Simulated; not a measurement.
Al6N at 2 levels of theory: results, times and hardware

The system is a crystal of composition Al6N. A run at the r²SCAN level (7 atoms, 12×12×4 k mesh) finished in 18 s, on 1 thread of an Intel Xeon at 2.7 GHz.

Cell: 7 atoms, space group P-3m1, edges of 2.893, 2.893 and 13.863 Å, angles of 90°, 90° and 120°, 14.35 Å³ per atom. Single points with forces and stress, computed with an electronic-structure code. Settings: a 12×12×4 k mesh; no spin polarisation. Each one ran with 1 thread of an Intel Xeon at 2.7 GHz.

Method  Basis        Gap (eV)  Pressure (GPa)  Largest force (eV/Å)  Wall time  Notes
PBE     PAW, 420 eV  none      0.0             0.001                 92 s       also bands on a path, DOS, Bader charges, populations and fields on a grid
r²SCAN  PAW, 500 eV  none      −3.5            0.128                 18 s

No cost ratio is given, since the runs differ in settings.

The r²SCAN run was launched with:
    dft run input.yaml --threads 1 --pin off --max-ram 2560MiB --backend cpu --events-out ev --progress --plain --runs-dir out

Each time is the wall time of a single run on a shared host, where other jobs can slow it. The times of the program are those of a development build of December 2026. The results hold for the settings shown, and need not be converged.
